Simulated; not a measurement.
How long does r²SCAN take for C5H6FNO?

C5H6FNO (SMILES Cc1nocc1CF) has 14 atoms, and is taken here as neutral and with spin multiplicity 1. A run at the r²SCAN-D4/def2-SVP level (142 basis functions) finished in 1.8 s, on 4 threads of an Arm Neoverse V1. Every run below took under ten seconds.

Neighbour distances include: C–F 1.37 Å, N–O 1.35 Å, C–O 1.34 Å, C–N 1.30 Å. Single points, computed with an electronic-structure code. Each run used 4 threads of an Arm Neoverse V1.

Method     Basis                     Energy (hartree)  Wall time  Notes
r²SCAN-D4  def2-SVP (142 functions)  −423.36206        1.8 s      no search from other starts
HF         STO-3G (46 functions)     −416.10375        0.20 s

No ratio is drawn from the two times, since the runs differ in settings.

The r²SCAN-D4/def2-SVP run was launched with:
    dft run input.yaml --threads 4 --pin off --max-ram 7830MiB --events-out events.jsonl --progress --plain --runs-dir runs

Each time is the wall time of a single run on a shared host, where other jobs can slow it. The times of the program are those of a development build of December 2026. Unless noted, its times include a search for a lower state from other starts. The results hold for the settings shown, and need not be converged.
